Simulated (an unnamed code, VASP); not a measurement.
# Timings for InAs: PBE, HSE06 and more

The system is a crystal of composition InAs. A relaxation of cell and atoms at the HSE06 level (2 atoms, 4×4×4 k mesh) took 90 s in the unnamed code, on one NVIDIA H100 GPU and 2 threads of an AMD EPYC 7R13 (Zen 3).

Starting cell: 2 atoms, space group Fm-3m, edges of 4.069 Å, angles of 60°, 23.82 Å³ per atom. Relaxations of cell and atoms, run with the unnamed code. Settings: no spin polarisation.

| Method | Basis | k mesh | Relaxed volume (Å³/atom) | Gap (eV) | Wall time | Hardware | Notes |
| --- | --- | --- | --- | --- | --- | --- | --- |
| PBE | PAW, 420 eV | 8×8×8 | 23.78 | none | 3.1 s | 2 threads, Arm Neoverse V1 |  |
| r²SCAN | PAW, 500 eV | 16×16×16 | 22.96 | none | 95 s | 1 thread, Arm Neoverse V2 |  |
| HF | PAW, 420 eV | 4×4×4 | 23.79 | none | 62 s | 1 × NVIDIA H100 + 2 threads, AMD EPYC 7R13 (Zen 3) |  |
| HSE06 | PAW, 420 eV | 4×4×4 | 23.11 | none | 90 s | 1 × NVIDIA H100 + 2 threads, AMD EPYC 7R13 (Zen 3) | also fields on a grid |
| PBE0 | PAW, 420 eV | 4×4×4 | 22.76 | none | 97 s | 1 × NVIDIA H100 + 2 threads, AMD EPYC 7R13 (Zen 3) | also fields on a grid |
| PBEsol0 | PAW, 420 eV | 4×4×4 | 22.06 | none | 84 s | 1 × NVIDIA H100 + 2 threads, AMD EPYC 7R13 (Zen 3) |  |

No ratio to PBE is drawn for the higher levels, since the runs differ in hardware and settings. A busy host probably lengthened the run of PBEsol0.

The cell is the same as at the start above. Single points, computed with VASP 6.6.1. Settings: plane waves to 520 eV with PAW (As, In_d); a 4×4×4 k mesh; no spin polarisation.

| Method | Gap (eV) | Pressure (GPa) | Hardware | Notes |
| --- | --- | --- | --- | --- |
| PBE | none | 0.8 | 1 MPI rank, Intel Xeon Platinum 8259CL (Cascade Lake) |  |
| r²SCAN | none | −1.6 | 1 MPI rank, Intel Xeon Platinum 8488C (Sapphire Rapids) |  |
| r²SCAN0 | none | −3.6 | 1 MPI rank, Intel Xeon Platinum 8488C (Sapphire Rapids) | also fields on a grid |

Each step of the r²SCAN0 run was launched with `mpirun -np 1 vasp_std > vasp.out`.

Each time is the wall time of a single run on a host shared with other jobs, which makes it rough. Other jobs may have used the GPU too. The times of the unnamed code are those of a development build of December 2026. The 4×4×4 mesh is coarse, and a denser one would cost more. Results belong to these settings; their convergence is not shown here.
